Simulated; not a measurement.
# GeH2Se2Cl2: results and run times by method

GeH2Se2Cl2 (SMILES [Cl][GeH]([Cl])[Se][SeH]) has 7 atoms, and is taken here as neutral and with spin multiplicity 1. A run at the CCSD(T)/def2-SVP level (142 basis functions) needed 51 s, on 2 threads of an Arm Neoverse V2. Every run below took under a minute.

Neighbour distances include: Se–Se 2.34 Å, Ge–Se 2.34 Å, Ge–Cl 2.15 Å, Se–H 1.47 Å. Single points, computed with an electronic-structure code. Each run used 2 threads of an Arm Neoverse V2.
- MP2 (def2-TZVPP, 256 functions; 37 frozen orbitals): 16 s; energy −7796.54418 hartree, correlation energy −1.16559 hartree
- CCSD(T) (def2-SVP, 142 functions; 37 frozen orbitals): 51 s; energy −7795.20449 hartree, correlation energy −1.00800 hartree

No ratio is drawn from the two times, since the runs differ in settings.

Another geometry was used too. Neighbour distances include: Se–Se 2.30 Å, Ge–Se 2.41 Å, Ge–Cl 2.11 to 2.12 Å, Se–H 1.46 Å. Single point, computed with an electronic-structure code. Settings: def2-SVP (142 functions); no search from other starts. r²SCAN-D4 took 4.2 s on 2 threads of an Arm Neoverse V2. Result: energy −7800.63422 hartree, HOMO–LUMO gap 3.75 eV.

The CCSD(T)/def2-SVP run was launched with `dft run input.yaml --threads 2 --pin off --max-ram 6090MiB --events-out events.jsonl --progress --plain --runs-dir runs`.

Times are wall-clock times, each measured once on a host shared with other jobs, which makes it rough. The program was a development build of December 2026, and later builds may differ in speed. Unless noted, its times include a search for a lower state from other starts. The results hold for the settings shown, and need not be converged.
